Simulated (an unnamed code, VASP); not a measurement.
CdSiSb2: results and run times by method

The system is a crystal of composition CdSiSb2. A run at the HSE06 level (4 atoms, 6×6×2 k mesh) finished in 78 s in the unnamed code, on 4 threads of an Arm Neoverse N1.

Cell: 4 atoms, space group P3m1, edges of 4.392, 4.392 and 7.386 Å, angles of 90°, 90° and 120°, 30.85 Å³ per atom. Single points, computed with the unnamed code. Settings: no spin polarisation.

Method  Basis        k mesh  Gap (eV)  Pressure (GPa)  Largest force (eV/Å)  Wall time  Hardware                    Notes
PBE     PAW, 420 eV  6×6×4   none      –               –                     8.4 s      4 threads, Arm Neoverse V2  also bands on a path and Wannier functions
PBEsol  PAW, 420 eV  6×6×2   none      −1.0            0.141                 3.1 s      4 threads, Arm Neoverse N1  also forces and stress
r²SCAN  PAW, 500 eV  6×6×4   none      –               –                     13 s       4 threads, Arm Neoverse V2  also bands on a path and Wannier functions
HSE06   PAW, 420 eV  6×6×2   none      −0.2            0.036                 78 s       4 threads, Arm Neoverse N1  also forces and stress

With matching settings and hardware, HSE06 took about 26 times as long as PBEsol. No ratio to PBEsol is drawn for r²SCAN, since the runs differ in hardware and settings.

Starting cell: 8 atoms, space group P3m1, edges of 4.387, 4.387 and 14.540 Å, angles of 90°, 90° and 120°, 30.29 Å³ per atom. Relaxation of cell and atoms, run with VASP 6.6.1. Settings: plane waves to 550 eV with PAW (Cd, Sb, Si); a 6×6×2 k mesh; no spin polarisation. r²SCAN+rVV10 result: relaxed volume 30.65 Å³/atom, no gap.

r²SCAN+rVV10 includes a first relaxation with PBE.

The HSE06 run was launched with:
    dft run input.yaml --threads 4 --pin off --max-ram 3686MiB --backend cpu --events-out ev --progress --plain --runs-dir out

Each time is the wall time of a single run on a host shared with other jobs, which makes it rough. The unnamed code was a development build of December 2026, and later builds may differ in speed. Results belong to these settings; their convergence is not shown here.
